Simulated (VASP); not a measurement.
# What PBE and r²SCAN cost for Ta2Co

The system is a crystal of composition Ta2Co. A relaxation of cell and atoms at the r²SCAN level (6 atoms, 10×10×10 k mesh) took 41 min in VASP, with 1 MPI rank on an AMD EPYC (Zen 5).

Starting cell: 6 atoms, space group I4/mcm, edges of 4.967 Å, angles of 104.5°, 104.5° and 120°, 15.32 Å³ per atom. Relaxations of cell and atoms, computed with VASP 6.6.1. Settings: plane waves to 600 eV with PAW (Co, Ta_pv); no spin polarisation.
- PBE (4×4×4 mesh): 4.8 min with 1 MPI rank on an Intel Xeon Platinum 8488C (Sapphire Rapids); relaxed volume 15.58 Å³/atom, no gap
- PBEsol (10×10×10 mesh): 39 min with 1 MPI rank on an Intel Xeon; relaxed volume 15.05 Å³/atom, no gap
- r²SCAN (10×10×10 mesh): 41 min with 1 MPI rank on an AMD EPYC (Zen 5); relaxed volume 15.33 Å³/atom, no gap

No ratio to PBE is drawn for r²SCAN, since the runs differ in hardware and settings. The cell relaxes to 15.33 Å³ per atom with r²SCAN, against 15.05 with PBEsol. The time of r²SCAN includes a first step with PBE, which took 4.6 min.

Each step of the r²SCAN run was launched with `mpirun -np 1 vasp_std > vasp.out`.

Each time is the wall time of a single run on a shared host, where other jobs can slow it. The results hold for the settings shown, and need not be converged.
